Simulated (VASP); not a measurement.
# Timings for UO2: PBE, r²SCAN and more

The system is a crystal of composition UO2. A run at the r²SCAN level (3 atoms, 12×12×6 k mesh) finished in 3.6 min in VASP, with 8 MPI ranks on an Intel Xeon Platinum 8488C (Sapphire Rapids). Every run below took under ten minutes.

Cell: 3 atoms, space group P-3m1, edges of 3.576, 3.576 and 5.551 Å, angles of 90°, 90° and 120°, 20.50 Å³ per atom. Single points with forces, stress and populations, computed with VASP 6.6.1. Settings: a 12×12×6 k mesh; spin-polarised.
- PBE-D4 (plane waves to 600 eV with PAW (O, U)): 4.4 min with 1 MPI rank on an Intel Xeon 6975P-C (Granite Rapids); no gap, pressure −2.1 GPa, largest force 0.016 eV/Å, net moment 2.00 μB
- RPBE (plane waves to 600 eV with PAW (O, U)): 5.6 min with 1 MPI rank on an Intel Xeon 6975P-C (Granite Rapids); no gap, pressure 2.0 GPa, largest force 0.192 eV/Å, net moment 2.00 μB
- r²SCAN (plane waves to 800 eV with PAW (O, U); also fields on a grid): 3.6 min with 8 MPI ranks on an Intel Xeon Platinum 8488C (Sapphire Rapids); no gap, pressure −0.2 GPa, largest force 0.098 eV/Å, net moment 2.00 μB

No ratio to PBE-D4 is drawn for r²SCAN, since the runs differ in hardware and settings. The time of r²SCAN includes a first step with PBE, which took 64 s.

Each step of the r²SCAN run was launched with `mpirun -np 8 vasp_std > vasp.out`.

Each time is the wall time of a single run on a host shared with other jobs, which makes it rough. Some runs may not have reached the lowest state. Results belong to these settings; their convergence is not shown here.
